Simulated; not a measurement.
The cost of calculations on CH3Mo

CH3Mo has 5 atoms, and is taken here with a charge of +1 and with spin multiplicity 1. A run at the CCSDT(Q)/def2-SVP level (60 basis functions) needed 17 s, on one NVIDIA H100 GPU and 2 threads of an AMD EPYC 7R13 (Zen 3).

Neighbour distances: Mo–C 2.08 Å, C–H 1.10 Å. Single points, run with an electronic-structure code. Settings: def2-SVP (60 functions); core potential.

Method    Energy (hartree)  Correlation energy (hartree)  Wall time  Hardware                                            Notes
PBE       −107.60217        –                             73 s       1 thread, AMD EPYC 7R13 (Zen 3)                     unrestricted
r²SCAN    −107.65050        –                             2.0 min    1 thread, AMD EPYC 7R13 (Zen 3)                     unrestricted
HF        −106.77806        –                             7.5 s      1 thread, AMD EPYC 7R13 (Zen 3)                     unrestricted
B3LYP     −107.67455        –                             27 s       1 thread, AMD EPYC 7R13 (Zen 3)                     unrestricted
PBE0      −107.58653        –                             24 s       1 thread, AMD EPYC 7R13 (Zen 3)                     unrestricted
ωB97M-V   −107.51992        –                             3.3 min    1 thread, AMD EPYC 7R13 (Zen 3)                     unrestricted
B2PLYP    −107.41075        –                             43 s       1 thread, AMD EPYC 7R13 (Zen 3)                     5 frozen orbitals; unrestricted
RPA@PBE   −107.16757        −0.42018                      93 s       1 thread, AMD EPYC 7R13 (Zen 3)                     5 frozen orbitals; unrestricted
CCSD(T)   −106.99468        −0.27173                      20 s       1 thread, AMD EPYC 7R13 (Zen 3)                     5 frozen orbitals
CCSDT(Q)  −106.99881        −0.27586                      17 s       1 × NVIDIA H100 + 2 threads, AMD EPYC 7R13 (Zen 3)  5 frozen orbitals

No ratio to PBE is drawn for the higher levels, because of different hardware or settings or searches for a lower state. ⟨S²⟩ of the unrestricted determinant reaches 2.01, against 0.00 for a pure spin state. CCSDT(Q) lies 4.13 millihartree below CCSD(T).

The CCSDT(Q) run was launched with:
    dft run in.yaml --threads 2 --pin off --events-out ev --progress --plain --max-ram 24576MiB --backend cuda --devices 0, --max-vram 18GiB

Times are wall-clock times, each measured once on a shared host, where other jobs can slow it. Other jobs may have used the GPU too. The program was a development build of December 2026, and later builds may differ in speed. Unless noted, its times include a search for a lower state from other starts. The results hold for the settings shown, and need not be converged.
